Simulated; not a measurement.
# The cost of calculations on C2H6BCl2N

C2H6BCl2N (SMILES CN(C)B(Cl)Cl) has 12 atoms, and is taken here as neutral and with spin multiplicity 3, which need not be its ground state. A run at the r²SCAN50/aug-cc-pVTZ level (422 basis functions) needed 77 s, on 4 threads of an Arm Neoverse V2. Every run below took under five minutes.

Neighbour distances: B–Cl 1.98 Å, C–N 1.62 Å, B–N 1.55 Å, C–H 1.22 to 1.23 Å. The geometry need not be a minimum. Single point with forces, computed with an electronic-structure code. Settings: aug-cc-pVTZ (422 functions); unrestricted. r²SCAN50 took 77 s on 4 threads of an Arm Neoverse V2. Result: energy −1079.55267 hartree, dipole 9.14 D.

Another geometry was used too. Neighbour distances: B–Cl 2.21 Å, C–N 1.81 Å, B–N 1.74 Å. No bond of normal length joins its 7 pieces, which come within 1.36 Å. The geometry need not be a minimum. Single point, run with an electronic-structure code. Settings: ANO-RCC-VTZP (272 functions); unrestricted. B3LYP5 took 2.4 min on 4 threads of an Arm Neoverse V2. Result: energy −1082.25463 hartree.

The r²SCAN50/aug-cc-pVTZ run was launched with `dft run in.yaml --threads 4 --pin off --events-out ev --progress --plain --max-ram 11315MiB`.

Each time is the wall time of a single run on a shared host, where other jobs can slow it. The times of the program are those of a development build of December 2026. Unless noted, its times include a search for a lower state from other starts. The results hold for the settings shown, and need not be converged.
